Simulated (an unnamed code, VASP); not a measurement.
# How long does r²SCAN take for Rh2CuGe?

The system is a crystal of composition Rh2CuGe. A relaxation of cell and atoms at the r²SCAN level (4 atoms, 14×14×14 k mesh) took 2.7 min in the unnamed code, on 1 thread of an Arm Neoverse V1.

Starting cell: 4 atoms, space group Fm-3m, edges of 4.237 Å, angles of 60°, 13.45 Å³ per atom. Relaxation of cell and atoms, run with the unnamed code. Settings: plane waves to 500 eV with PAW; a 14×14×14 k mesh; no spin polarisation. r²SCAN took 2.7 min on 1 thread of an Arm Neoverse V1. Result: relaxed volume 13.05 Å³/atom, no gap.

The cell is the same as at the start above. Single point, run with VASP 6.6.1. Settings: plane waves to 600 eV with PAW (Cu, Ge_d, Rh_pv); a 6×6×6 k mesh; no spin polarisation; PBE with 1 MPI rank on an AMD EPYC 9R14 (Zen 4). Result: no gap, pressure 0.1 GPa.

The r²SCAN run was launched with `dft run input.yaml --threads 1 --pin off --max-ram 2560MiB --backend cpu --events-out ev --progress --plain --runs-dir out`.

Each time is the wall time of a single run on a shared host, where other jobs can slow it. The times of the unnamed code are those of a development build of December 2026. Results belong to these settings; their convergence is not shown here.
